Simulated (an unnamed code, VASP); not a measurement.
# K7CdZn8F23 at 2 levels of theory: results, times and hardware

The system is a supercell of composition K7CdZn8F23 with a charge of −1 per cell. A run at the HSE06 level (39 atoms, 1×1×1 shifted k mesh) finished in 2.0 min in the unnamed code, on 8 threads of an Intel Xeon 6975P-C (Granite Rapids).

Cell: 39 atoms, edges of 8.105 Å, angles of 90°, 13.65 Å³ per atom. Single point with forces, populations, fields on a grid and analysis of states, run with the unnamed code. Settings: plane waves to 420 eV with PAW; a 1×1×1 shifted k mesh; spin-polarised; symmetry off. HSE06 took 2.0 min on 8 threads of an Intel Xeon 6975P-C (Granite Rapids). Result: gap 1.34 eV, largest force 0.116 eV/Å, net moment 1.00 μB.

Cell: 39 atoms, edges of 8.105 Å, angles of 90°, 13.65 Å³ per atom. Its atoms' positions may differ from those above. Single point with forces, stress, populations and fields on a grid, computed with VASP 6.6.1. Settings: plane waves to 520 eV with PAW (Cd, F, K_sv, Zn); a 1×1×1 shifted k mesh; spin-polarised; symmetry off; PBEsol with 1 MPI rank on an Intel Xeon Platinum 8259CL (Cascade Lake). Result: largest force 0.054 eV/Å, net moment 1.00 μB.

The HSE06 run was launched with `dft run in.yaml --threads 8 --pin off --max-ram 13300MiB --runs-dir r --events-out ev --progress --plain`.

Times are wall-clock times, each measured once on a host shared with other jobs, which makes it rough. The unnamed code was a development build of December 2026, and later builds may differ in speed. With spin, its times can include a search for a lower state. Gaps lie between the cell's highest filled and lowest empty level on the k mesh. The 1×1×1 mesh is coarse, and a denser one would cost more. Results belong to these settings; their convergence is not shown here.
